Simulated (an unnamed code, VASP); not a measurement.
# How long does r²SCAN take for KCaF3?

The system is a crystal of composition KCaF3. A relaxation of cell and atoms at the r²SCAN level (10 atoms, 3×3×4 k mesh) took 50 min in VASP, with 1 MPI rank on an AMD EPYC (Zen 5).

Starting cell: 10 atoms, space group P6_3/mmc, edges of 6.182, 6.182 and 5.282 Å, angles of 90°, 90° and 120°, 17.48 Å³ per atom. Relaxation of cell and atoms, computed with VASP 6.6.1. Settings: plane waves to 600 eV with PAW (Ca_sv, F, K_sv); a 3×3×4 k mesh; no spin polarisation. r²SCAN took 50 min with 1 MPI rank on an AMD EPYC (Zen 5). Result: relaxed volume 18.46 Å³/atom, gap 6.60 eV.

The time of r²SCAN includes a first step with PBE, which took 70 s.

Starting cell: 10 atoms, space group P6_3/mmc, edges of 6.157, 6.157 and 5.485 Å, angles of 90°, 90° and 120°, 18.00 Å³ per atom. Relaxation of cell and atoms, computed with the unnamed code. Settings: plane waves to 420 eV with PAW; a 6×6×6 k mesh; no spin polarisation; PBEsol. Result: relaxed volume 18.71 Å³/atom, gap 5.79 eV.

Each step of the r²SCAN run was launched with `mpirun -np 1 vasp_std > vasp.out`.

Each time is the wall time of a single run on a host shared with other jobs, which makes it rough. Gaps are read on the k mesh, which can miss the band edges. The results hold for the settings shown, and need not be converged.
